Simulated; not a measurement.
# The cost of calculations on C5H4BrCl

C5H4BrCl (SMILES ClC1=CCC1=CBr) has 11 atoms, and is taken here as neutral and with spin multiplicity 1. A run at the r²SCAN-D4/def2-SVP level (140 basis functions) took 2.2 s, on 4 threads of an Arm Neoverse V1.

Neighbour distances: C–Br 1.89 Å, C–Cl 1.70 Å, C–C 1.32 to 1.53 Å, C–H 1.07 to 1.09 Å. Single points, run with an electronic-structure code. Each run used 4 threads of an Arm Neoverse V1.
- r²SCAN-D4 (def2-SVP, 140 functions; no search from other starts): 2.2 s; energy −3226.46838 hartree
- HF (STO-3G, 56 functions): 0.24 s; energy −3188.49908 hartree

No ratio is drawn from the two times, since the runs differ in settings.

The r²SCAN-D4/def2-SVP run was launched with `dft run input.yaml --threads 4 --pin off --max-ram 7830MiB --events-out events.jsonl --progress --plain --runs-dir runs`.

Times are wall-clock times, each measured once on a shared host, where other jobs can slow it. The program was a development build of December 2026, and later builds may differ in speed. Unless noted, its times include a search for a lower state from other starts. The results hold for the settings shown, and need not be converged.
